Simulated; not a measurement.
# Si3Se6: results and run times by method

Si3Se6 has 9 atoms, and is taken here with a charge of −1 and with spin multiplicity 2. A run at the PBE0-D4/def2-SVP level (246 basis functions) needed 42 s, on 4 threads of an Arm Neoverse V2, building on an earlier run.

Neighbour distances: Si–Se 2.11 to 2.56 Å. Single points, computed with an electronic-structure code. Settings: unrestricted; no search from other starts. Hardware for each run: 4 threads of an Arm Neoverse V2.

| Method | Basis | Energy (hartree) | Wall time | Notes |
| --- | --- | --- | --- | --- |
| PBE-D4 | def2-SVP (246 functions) | −15273.61053 | 12 s | started from an earlier run; also forces |
| r²SCAN-D4 | def2-SVP (246 functions) | −15276.08559 | 33 s | started from an earlier run |
| HF | 6-31G (201 functions) | −15263.80721 | 19 s |  |
| B3LYP-D4 | 6-31G (201 functions) | −15276.09820 | 22 s |  |
| PBE0-D4 | def2-SVP (246 functions) | −15274.13528 | 42 s | started from an earlier run |

With matching settings and hardware, B3LYP-D4/6-31G took about 1.2 times as long as HF/6-31G. No ratio to HF/6-31G is drawn for PBE0-D4/def2-SVP, since the runs differ in settings.

The PBE0-D4/def2-SVP run was launched with `dft run in.yaml --threads 4 --pin off --events-out ev --progress --plain --max-ram 6963MiB`.

Each time is the wall time of a single run on a host shared with other jobs, which makes it rough. The times of the program are those of a development build of December 2026. The results hold for the settings shown, and need not be converged.
